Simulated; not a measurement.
# CHFSnZn: results and run times by method

CHFSnZn has 5 atoms, and is taken here as neutral and with spin multiplicity 1. A run at the CCSD(T)/def2-SVP level (90 basis functions) finished in 22 s, on 1 thread of an Arm Neoverse V1. Every run below took under a minute.

Neighbour distances: Zn–Sn 2.83 Å, Sn–C 2.07 Å, C–F 1.36 Å, C–H 1.10 Å. Single points, run with an electronic-structure code. Settings: core potential. Each run used 1 thread of an Arm Neoverse V1.

| Method | Basis | Energy (hartree) | Correlation energy (hartree) | Wall time | Notes |
| --- | --- | --- | --- | --- | --- |
| MP2 | def2-TZVPP (190 functions) | −2130.57438 | −1.56080 | 17 s | 11 frozen orbitals |
| CCSD(T) | def2-SVP (90 functions) | −2129.40107 | −0.81094 | 22 s | 11 frozen orbitals |

No cost ratio is given, since the runs differ in settings.

Another geometry was used too. Neighbour distances: Zn–Sn 2.49 Å, Sn–C 2.05 Å, C–F 1.37 Å, C–H 1.09 Å. Single point, computed with an electronic-structure code. Settings: def2-SVP (90 functions); no search from other starts; core potential. r²SCAN-D4 took 3.6 s on 1 thread of an Arm Neoverse V1. Result: energy −2131.79711 hartree.

The CCSD(T)/def2-SVP run was launched with `dft run input.yaml --threads 1 --pin off --max-ram 2610MiB --events-out events.jsonl --progress --plain --runs-dir runs`.

Times are wall-clock times, each measured once on a shared host, where other jobs can slow it. The times of the program are those of a development build of December 2026. Unless noted, its times include a search for a lower state from other starts. Results belong to these settings; their convergence is not shown here.
